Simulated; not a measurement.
What PBE and r²SCAN cost for NaInS2

The system is a crystal of composition NaInS2. A relaxation of cell and atoms at the r²SCAN level (4 atoms, 9×9×9 k mesh) finished in 79 s, on 1 thread of an Arm Neoverse V1. Every run below took under five minutes.

Starting cell: 4 atoms, space group R-3m, edges of 6.986 Å, angles of 31.7°, 20.91 Å³ per atom. Relaxations of cell and atoms, run with an electronic-structure code. Settings: a 9×9×9 k mesh; no spin polarisation. Each one ran with 1 thread of an Arm Neoverse V1.

Method  Basis        Relaxed volume (Å³/atom)  Gap (eV)  Wall time
PBE     PAW, 420 eV  21.60                     1.88      43 s
r²SCAN  PAW, 500 eV  20.95                     2.40      79 s

No cost ratio is given, since the runs differ in settings.

The r²SCAN run was launched with:
    dft run input.yaml --threads 1 --pin off --max-ram 2560MiB --backend cpu --events-out ev --progress --plain --runs-dir out

Each time is the wall time of a single run on a shared host, where other jobs can slow it. The program was a development build of December 2026, and later builds may differ in speed. Gaps are read on the k mesh, which can miss the band edges. The results hold for the settings shown, and need not be converged.
